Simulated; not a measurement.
# Timings for C2H4NaSn: HF and r²SCAN

C2H4NaSn has 8 atoms, and is taken here as neutral and with spin multiplicity 2. A run at the r²SCAN-D4/def2-SVP level (89 basis functions) needed 4.5 s, on 2 threads of an Arm Neoverse V1. Every run below took under ten seconds.

Neighbour distances include: Na–Sn 2.90 Å, Sn–C 2.22 Å, Na–C 2.73 Å, C–C 1.31 Å. Single points, computed with an electronic-structure code. Settings: unrestricted. Each run used 2 threads of an Arm Neoverse V1.
- r²SCAN-D4 (def2-SVP, 89 functions; no search from other starts; core potential): 4.5 s; energy −454.98396 hartree
- HF (STO-3G, 50 functions): 0.81 s; energy −6200.12171 hartree

No ratio is drawn from the two times, since the runs differ in settings. ⟨S²⟩ of the unrestricted determinant reaches 1.07, against 0.75 for a pure spin state.

The r²SCAN-D4/def2-SVP run was launched with `dft run input.yaml --threads 2 --pin off --max-ram 4350MiB --events-out events.jsonl --progress --plain --runs-dir runs`.

Times are wall-clock times, each measured once on a host shared with other jobs, which makes it rough. The times of the program are those of a development build of December 2026. Unless noted, its times include a search for a lower state from other starts. The results hold for the settings shown, and need not be converged.
